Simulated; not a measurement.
# How long does r²SCAN take for YScO2?

The system is a crystal of composition YScO2. A relaxation of cell and atoms at the r²SCAN level (4 atoms, 9×9×9 k mesh) finished in 23 s, on 2 threads of an Intel Xeon 6975P-C (Granite Rapids). Every run below took under a minute.

Starting cell: 4 atoms, space group R-3m, edges of 6.472 Å, angles of 32.2°, 17.08 Å³ per atom. Relaxations of cell and atoms, computed with an electronic-structure code. Settings: a 9×9×9 k mesh; no spin polarisation. Each one ran with 2 threads of an Intel Xeon 6975P-C (Granite Rapids).

| Method | Basis | Relaxed volume (Å³/atom) | Gap (eV) | Wall time |
| --- | --- | --- | --- | --- |
| LDA | PAW, 420 eV | 15.89 | 0.02 | 14 s |
| PBE | PAW, 420 eV | 16.90 | 0.04 | 11 s |
| r²SCAN | PAW, 500 eV | 16.70 | 0.06 | 23 s |

No ratio to PBE is drawn for r²SCAN, since the runs differ in settings.

The r²SCAN run was launched with `dft run input.yaml --threads 2 --pin off --max-ram 5632MiB --backend cpu --events-out ev --progress --plain --runs-dir out`.

Times are wall-clock times, each measured once on a shared host, where other jobs can slow it. The times of the program are those of a development build of December 2026. Gaps are read on the k mesh, which can miss the band edges. Results belong to these settings; their convergence is not shown here.
